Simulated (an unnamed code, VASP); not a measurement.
# The cost of calculations on In13Ga3As16

The system is a periodic cell of composition In13Ga3As16. A run at the HSE06+SOC level (64 atoms, 1×1×1 k mesh) needed 14 min in the unnamed code, on one NVIDIA GB300 GPU and 8 threads of an Arm Neoverse V2.

Cell: 64 atoms, space group P1, edges of 12.011 Å, angles of 90°, 27.07 Å³ per atom. Single point with forces, populations and analysis of states, computed with the unnamed code. Settings: plane waves to 420 eV with PAW; a 1×1×1 k mesh; noncollinear spin. HSE06+SOC took 14 min on one NVIDIA GB300 GPU and 8 threads of an Arm Neoverse V2. Result: gap 0.46 eV, largest force 0.107 eV/Å.

The cell is the same as above. Single point with forces and stress, run with VASP 6.6.1. Settings: plane waves to 500 eV with PAW (As, Ga_d, In_d); a 1×1×1 shifted k mesh; no spin polarisation; symmetry off; PBEsol. Result: gap 1.07 eV, pressure 0.1 GPa, largest force 0.022 eV/Å.

The HSE06+SOC run was launched with `dft run in.yaml --threads 8 --pin off --max-ram 76000MiB --runs-dir r --events-out ev --progress --plain --backend cuda --devices 0,`.

Each time is the wall time of a single run on a shared host, where other jobs can slow it. Other jobs may have used the GPU too. The times of the unnamed code are those of a development build of December 2026. With spin, its times can include a search for a lower state. Gaps are read on the k mesh, which can miss the band edges. Results belong to these settings; their convergence is not shown here.
